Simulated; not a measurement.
# C2AlO at 2 levels of theory: results, times and hardware

C2AlO (SMILES [O-]C#[C][Al]) has 4 atoms, and is taken here with a charge of −1 and with spin multiplicity 3, which need not be its ground state. A run at the PBE0/def2-TZVPD level (157 basis functions) took 79 s, on 2 threads of an AMD EPYC (Zen 3).

Neighbour distances: Al–C 1.84 Å, C–O 1.21 Å, C–C 1.28 Å. Single point, run with an electronic-structure code. Settings: def2-TZVPD (157 functions); unrestricted. PBE0 took 79 s on 2 threads of an AMD EPYC (Zen 3). Result: energy −393.56483 hartree.

Another geometry was used too. Neighbour distances: Al–C 1.87 Å, C–O 1.23 Å, C–C 1.25 Å. Single point, run with an electronic-structure code. Settings: def2-SVPD (87 functions); unrestricted; no search from other starts. r²SCAN-D4 took 58 s on 2 threads of an AMD EPYC (Zen 3). Result: energy −393.49852 hartree.

The PBE0/def2-TZVPD run was launched with `dft run input.yaml --threads 2 --pin off --max-ram 4350MiB --events-out events.jsonl --progress --plain --runs-dir runs`.

Each time is the wall time of a single run on a shared host, where other jobs can slow it. The program was a development build of December 2026, and later builds may differ in speed. Unless noted, its times include a search for a lower state from other starts. The results hold for the settings shown, and need not be converged.
